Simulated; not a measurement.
# What HF and r²SCAN cost for SnSiNH3Cl

SnSiNH3Cl (SMILES N[Si][SnH][Cl]) has 7 atoms, and is taken here as neutral and with spin multiplicity 2. A run at the r²SCAN-D4/def2-SVP level (91 basis functions) needed 4.2 s, on 2 threads of an AMD EPYC 7R43 (Zen 3). Every run below took under ten seconds.

Neighbour distances include: Sn–Cl 2.44 Å, Sn–Si 2.71 Å, Si–N 1.70 Å, Sn–H 1.97 Å. Single points, run with an electronic-structure code. Settings: unrestricted. Hardware for each run: 2 threads of an AMD EPYC 7R43 (Zen 3).

| Method | Basis | Energy (hartree) | Wall time | Notes |
| --- | --- | --- | --- | --- |
| r²SCAN-D4 | def2-SVP (91 functions) | −1020.28423 | 4.2 s | no search from other starts; core potential |
| HF | STO-3G (53 functions) | −6758.95597 | 2.1 s |  |

No ratio is drawn from the two times, since the runs differ in settings.

The r²SCAN-D4/def2-SVP run was launched with `dft run input.yaml --threads 2 --pin off --max-ram 4350MiB --events-out events.jsonl --progress --plain --runs-dir runs`.

Times are wall-clock times, each measured once on a shared host, where other jobs can slow it. The program was a development build of December 2026, and later builds may differ in speed. Unless noted, its times include a search for a lower state from other starts. Results belong to these settings; their convergence is not shown here.
